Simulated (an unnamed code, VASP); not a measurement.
# What r²SCAN cost for RuAsP

The system is a crystal of composition RuAsP. A relaxation of cell and atoms at the r²SCAN+rVV10 level (6 atoms, 6×6×6 k mesh) needed 84 min in VASP, with 1 MPI rank on an Intel Xeon.

Starting cell: 6 atoms, space group R-3m, edges of 5.805 Å, angles of 44.8°, 14.74 Å³ per atom. Relaxation of cell and atoms, run with VASP 6.6.1. Settings: plane waves to 550 eV with PAW (As, P, Ru_pv); a 6×6×6 k mesh; no spin polarisation. r²SCAN+rVV10 took 84 min with 1 MPI rank on an Intel Xeon. Result: relaxed volume 15.00 Å³/atom, no gap.

The time of r²SCAN+rVV10 includes a first relaxation with PBE, which took 13 min.

Starting cell: 6 atoms, space group R-3m, edges of 7.134 Å, angles of 33.1°, 16.04 Å³ per atom. Relaxation of cell and atoms, computed with the unnamed code. Settings: plane waves to 420 eV with PAW; a 6×6×6 k mesh; no spin polarisation; PBEsol. Result: relaxed volume 14.74 Å³/atom, no gap.

Each step of the r²SCAN+rVV10 run was launched with `mpirun -np 1 vasp_std > vasp.out`.

Each time is the wall time of a single run on a shared host, where other jobs can slow it. The results hold for the settings shown, and need not be converged.
